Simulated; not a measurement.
# What HF and r²SCAN cost for C5H10F2O

C5H10F2O (SMILES COC(C)(C)C(F)F) has 18 atoms, and is taken here as neutral and with spin multiplicity 1. A run at the r²SCAN-D4/def2-SVP level (162 basis functions) needed 2.5 s, on 4 threads of an Arm Neoverse V1.

Neighbour distances: C–F 1.35 to 1.36 Å, C–O 1.41 to 1.42 Å, C–C 1.53 to 1.54 Å, C–H 1.09 to 1.10 Å. Single points, run with an electronic-structure code. Each one ran with 4 threads of an Arm Neoverse V1.
- r²SCAN-D4 (def2-SVP, 162 functions; no search from other starts): 2.5 s; energy −470.85541 hartree
- HF (STO-3G, 50 functions): 0.26 s; energy −462.78085 hartree

No ratio is drawn from the two times, since the runs differ in settings.

The r²SCAN-D4/def2-SVP run was launched with `dft run input.yaml --threads 4 --pin off --max-ram 7830MiB --events-out events.jsonl --progress --plain --runs-dir runs`.

Each time is the wall time of a single run on a host shared with other jobs, which makes it rough. The times of the program are those of a development build of December 2026. Unless noted, its times include a search for a lower state from other starts. Results belong to these settings; their convergence is not shown here.
